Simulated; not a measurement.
# What PBE and CCSD(T) cost for C2H4AlSi

C2H4AlSi has 8 atoms, and is taken here with a charge of −1 and with spin multiplicity 1. A run at the CCSD(T)/def2-TZVPPD level (238 basis functions) took 8.8 min, on 2 threads of an Arm Neoverse V1. Every run below took under ten minutes.

Neighbour distances include: Al–Si 2.46 Å, Si–C 1.61 Å, Al–C 1.82 Å, Al–H 1.60 Å. Single points, run with an electronic-structure code. Settings: def2-TZVPPD (238 functions). Each run used 2 threads of an Arm Neoverse V1.

| Method | Energy (hartree) | Correlation energy (hartree) | HOMO–LUMO gap (eV) | Wall time | Notes |
| --- | --- | --- | --- | --- | --- |
| PBE-D4 | −610.10790 | – | – | 3.4 s |  |
| r²SCAN-D4 | −610.38771 | – | – | 6.5 s |  |
| B3LYP-D4 | −610.54856 | – | – | 4.7 s |  |
| PBE0-D4 | −610.15311 | – | 3.50 | 4.7 s |  |
| ωB97M-V | −610.40599 | – | – | 15 s |  |
| CCSD(T) | −609.43429 | −0.61835 | – | 8.8 min | 12 frozen orbitals |

With matching settings and hardware, r²SCAN-D4 took about 1.9 times as long as PBE-D4, ωB97M-V about 4.3 times and CCSD(T) about 160 times.

The CCSD(T) run was launched with `dft run in.yaml --threads 2 --pin off --events-out ev --progress --plain --max-ram 4352MiB`.

Times are wall-clock times, each measured once on a shared host, where other jobs can slow it. The times of the program are those of a development build of December 2026. Unless noted, its times include a search for a lower state from other starts. Results belong to these settings; their convergence is not shown here.
